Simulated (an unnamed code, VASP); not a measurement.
# The cost of calculations on Sr27Ti27O80

The system is a supercell of composition Sr27Ti27O80 with a charge of +2 per cell. A run at the HSE06 level (134 atoms, 1×1×1 shifted k mesh) needed 91 s in the unnamed code, on one NVIDIA GB300 GPU and 32 threads of an Arm Neoverse V2.

Cell: 134 atoms, edges of 11.674 Å, angles of 90°, 11.87 Å³ per atom. Single point with forces, populations and analysis of states, run with the unnamed code. Settings: plane waves to 420 eV with PAW; a 1×1×1 shifted k mesh; no spin polarisation; symmetry off. HSE06 took 91 s on one NVIDIA GB300 GPU and 32 threads of an Arm Neoverse V2. Result: gap 3.79 eV, largest force 0.249 eV/Å.

The cell is the same as above. Single point with forces and stress, computed with VASP 6.6.1. Settings: plane waves to 520 eV with PAW (O, Sr_sv, Ti_sv); a 1×1×1 shifted k mesh; no spin polarisation; symmetry off; PBEsol. Result: largest force 0.078 eV/Å.

The HSE06 run was launched with `dft run in.yaml --threads 32 --pin off --max-ram 171000MiB --runs-dir r --events-out ev --progress --plain --backend cuda --devices 0,`.

Times are wall-clock times, each measured once on a shared host, where other jobs can slow it. Other jobs may have used the GPU too. The unnamed code was a development build of December 2026, and later builds may differ in speed. Gaps lie between the cell's highest filled and lowest empty level on the k mesh. The results hold for the settings shown, and need not be converged.
